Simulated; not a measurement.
# The cost of calculations on C4H5BFN

C4H5BFN (SMILES Bc1ccc(F)[nH]1) has 12 atoms, and is taken here as neutral and with spin multiplicity 1. A run at the CCSD(T)/def2-SVP level (123 basis functions) finished in 45 s, on 2 threads of an Intel Xeon at 2.5 GHz (Skylake/Cascade Lake). Every run below took under a minute.

Neighbour distances include: C–F 1.32 Å, C–N 1.34 to 1.40 Å, C–C 1.39 to 1.41 Å, B–C 1.51 Å. Single points, run with an electronic-structure code. Each run used 2 threads of an Intel Xeon at 2.5 GHz (Skylake/Cascade Lake).

| Method | Basis | Energy (hartree) | Correlation energy (hartree) | Wall time | Notes |
| --- | --- | --- | --- | --- | --- |
| MP2 | def2-TZVPP (287 functions) | −334.23589 | −1.17801 | 26 s | 7 frozen orbitals |
| CCSD(T) | def2-SVP (123 functions) | −333.69901 | −1.02307 | 45 s | 7 frozen orbitals |

No cost ratio is given, since the runs differ in settings.

Another geometry was used too. Neighbour distances include: C–F 1.34 Å, C–N 1.34 to 1.38 Å, C–C 1.37 to 1.40 Å, B–C 1.51 Å. Single point, computed with an electronic-structure code. Settings: def2-SVP (123 functions); no search from other starts. r²SCAN-D4 took 8.2 s on 2 threads of an Intel Xeon at 2.5 GHz (Skylake/Cascade Lake). Result: energy −334.42627 hartree, HOMO–LUMO gap 3.83 eV.

The CCSD(T)/def2-SVP run was launched with `dft run input.yaml --threads 2 --pin off --max-ram 5220MiB --events-out events.jsonl --progress --plain --runs-dir runs`.

Times are wall-clock times, each measured once on a host shared with other jobs, which makes it rough. The program was a development build of December 2026, and later builds may differ in speed. Unless noted, its times include a search for a lower state from other starts. Results belong to these settings; their convergence is not shown here.
